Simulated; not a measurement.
GeSiP at 11 levels of theory: results, times and hardware

GeSiP has 3 atoms, and is taken here with a charge of +1 and with spin multiplicity 5, which need not be its ground state. A run at the CCSDT(Q)/cc-pVTZ level (111 basis functions) took 58 s, on one NVIDIA H100 GPU and 2 threads of an AMD EPYC 7R13 (Zen 3).

Neighbour distances: Ge–P 2.45 Å, Ge–Si 2.25 Å, Si–P 2.25 Å. Single points, computed with an electronic-structure code. Settings: cc-pVTZ (111 functions).

Method    Energy (hartree)  Correlation energy (hartree)  Wall time  Hardware                                            Notes
PBE       −2706.87730       –                             38 s       1 × NVIDIA H100 + 2 threads, AMD EPYC 7R13 (Zen 3)  unrestricted
revPBE    −2707.21401       –                             18 s       1 × NVIDIA H100 + 2 threads, AMD EPYC 7R13 (Zen 3)  unrestricted
r²SCAN    −2707.42475       –                             38 s       1 × NVIDIA H100 + 2 threads, AMD EPYC 7R13 (Zen 3)  unrestricted; also forces
HF        −2704.73619       –                             17 s       1 thread, AMD EPYC 7R13 (Zen 3)                     unrestricted
B3LYP     −2707.56303       –                             18 s       1 × NVIDIA H100 + 2 threads, AMD EPYC 7R13 (Zen 3)  unrestricted
PBE0      −2706.97803       –                             21 s       1 × NVIDIA H100 + 2 threads, AMD EPYC 7R13 (Zen 3)  unrestricted; also forces
ωB97M-V   −2707.33342       –                             21 s       1 × NVIDIA H100 + 2 threads, AMD EPYC 7R13 (Zen 3)  unrestricted; also forces
B2PLYP    −2706.83171       –                             28 s       1 × NVIDIA H100 + 2 threads, AMD EPYC 7R13 (Zen 3)  24 frozen orbitals; unrestricted
RPA@PBE   −2705.19165       −0.49976                      23 s       1 × NVIDIA H100 + 2 threads, AMD EPYC 7R13 (Zen 3)  24 frozen orbitals; unrestricted
BCCD(T)   −2705.04575       −0.32137                      42 s       1 × NVIDIA H100 + 2 threads, AMD EPYC 7R13 (Zen 3)  24 frozen orbitals; restricted open-shell
CCSDT(Q)  −2705.05008       −0.31389                      58 s       1 × NVIDIA H100 + 2 threads, AMD EPYC 7R13 (Zen 3)  24 frozen orbitals; unrestricted

No ratio to PBE is drawn for the higher levels, because of different settings or searches for a lower state. The T1 diagnostic reaches 0.082, so coupled cluster is less dependable here than usual.

The CCSDT(Q) run was launched with:
    dft run in.yaml --threads 2 --pin off --events-out ev --progress --plain --max-ram 24576MiB --backend cuda --devices 0, --max-vram 18GiB

Each time is the wall time of a single run on a shared host, where other jobs can slow it. Other jobs may have used the GPU too. The times of the program are those of a development build of December 2026. Unless noted, its times include a search for a lower state from other starts. The results hold for the settings shown, and need not be converged.
